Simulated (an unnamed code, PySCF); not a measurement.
# What r²SCAN cost for C3H10BP

C3H10BP (SMILES [PH3+][BH2-]C1CC1) has 15 atoms, and is taken here as neutral and with spin multiplicity 1. An NMR calculation at the LC-ωPBE/pcSseg-1 level (142 basis functions) finished in PySCF, on 1 thread of an Arm Neoverse V1.

Neighbour distances include: B–P 1.93 Å, C–C 1.49 to 1.51 Å, B–C 1.62 Å, P–H 1.38 to 1.39 Å. Single points, computed with the unnamed code. Each one ran with 2 threads of an Intel Xeon at 2.7 GHz.
- r²SCAN-D4 (def2-SVP, 124 functions; no search from other starts): 2.4 s; energy −486.15142 hartree
- HF (STO-3G, 39 functions): 0.24 s; energy −479.27813 hartree

No ratio is drawn from the two times, since the runs differ in settings.

Neighbour distances include: B–P 1.93 Å, C–C 1.49 to 1.51 Å, B–C 1.62 Å, P–H 1.38 to 1.39 Å. NMR calculation with field gradients, computed with PySCF 2.14.0 (with in-house routines). Settings: pcSseg-1 (142 functions); density fitting; continuum solvent, chloroform. LC-ωPBE result: mean C shielding 186.3 ppm, mean H shielding 30.40 ppm, HOMO–LUMO gap 13.47 eV.

The r²SCAN-D4/def2-SVP run was launched with `dft run input.yaml --threads 2 --pin off --max-ram 4350MiB --events-out events.jsonl --progress --plain --runs-dir runs`.

Each time is the wall time of a single run on a shared host, where other jobs can slow it. The times of the unnamed code are those of a development build of December 2026. Unless noted, its times include a search for a lower state from other starts. Results belong to these settings; their convergence is not shown here.
